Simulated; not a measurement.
# How long does PBE0 take for K4H3?

K4H3 has 7 atoms, and is taken here as neutral and with spin multiplicity 2. A run at the PBE0-D4/def2-TZVP level (150 basis functions) needed 8.5 s, on 4 threads of an Arm Neoverse V2, building on an earlier run. Every run below took under a minute.

Neighbour distances: K–K 3.76 to 4.65 Å, K–H 2.56 to 2.67 Å. Single points, run with an electronic-structure code. Settings: def2-TZVP (150 functions); unrestricted; no search from other starts; started from an earlier run. Each one ran with 4 threads of an Arm Neoverse V2.

| Method | Energy (hartree) | Wall time |
| --- | --- | --- |
| PBE-D4 | −2400.58201 | 4.9 s |
| r²SCAN-D4 | −2401.30740 | 27 s |
| PBE0-D4 | −2400.77474 | 8.5 s |

No ratio to PBE-D4 is drawn for r²SCAN-D4 or PBE0-D4, because of a start from an earlier run.

The PBE0-D4 run was launched with `dft run in.yaml --threads 4 --pin off --events-out ev --progress --plain --max-ram 3916MiB`.

Each time is the wall time of a single run on a host shared with other jobs, which makes it rough. The program was a development build of December 2026, and later builds may differ in speed. The results hold for the settings shown, and need not be converged.
